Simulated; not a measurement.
# How long does HSE06 take for Hf32SeO63?

The system is a supercell of composition Hf32SeO63. A run at the HSE06 level (96 atoms, 1×1×1 shifted k mesh) finished in 53 s, on one NVIDIA GB200 GPU and 8 threads of an Arm Neoverse V2. Every run below took under a minute.

Cell: 96 atoms, edges of 10.457, 10.035 and 10.083 Å, angles of 90°, 11.02 Å³ per atom. Single point with forces, populations and analysis of states, run with an electronic-structure code. Settings: plane waves to 420 eV with PAW; a 1×1×1 shifted k mesh; no spin polarisation; symmetry off. HSE06 took 53 s on one NVIDIA GB200 GPU and 8 threads of an Arm Neoverse V2. Result: gap 4.58 eV, largest force 0.174 eV/Å.

Starting cell: 96 atoms, edges of 10.457, 10.035 and 10.083 Å, angles of 90°, 11.02 Å³ per atom. Its atoms' positions may differ from those above. Relaxation of the atoms, computed with an electronic-structure code. Further output: populations. Settings: plane waves to 420 eV with PAW; a 1×1×1 shifted k mesh; no spin polarisation; symmetry off. PBEsol took 8.6 s on one NVIDIA GB200 GPU and 8 threads of an Arm Neoverse V2. Result: gap 3.20 eV.

The HSE06 run was launched with `dft run in.yaml --threads 8 --pin off --max-ram 118750MiB --runs-dir r --events-out ev --progress --plain --backend cuda --devices 0, --max-vram 170GiB`.

Each time is the wall time of a single run on a shared host, where other jobs can slow it. Other jobs may have used the GPU too. The program was a development build of December 2026, and later builds may differ in speed. Gaps lie between the cell's highest filled and lowest empty level on the k mesh. The results hold for the settings shown, and need not be converged.
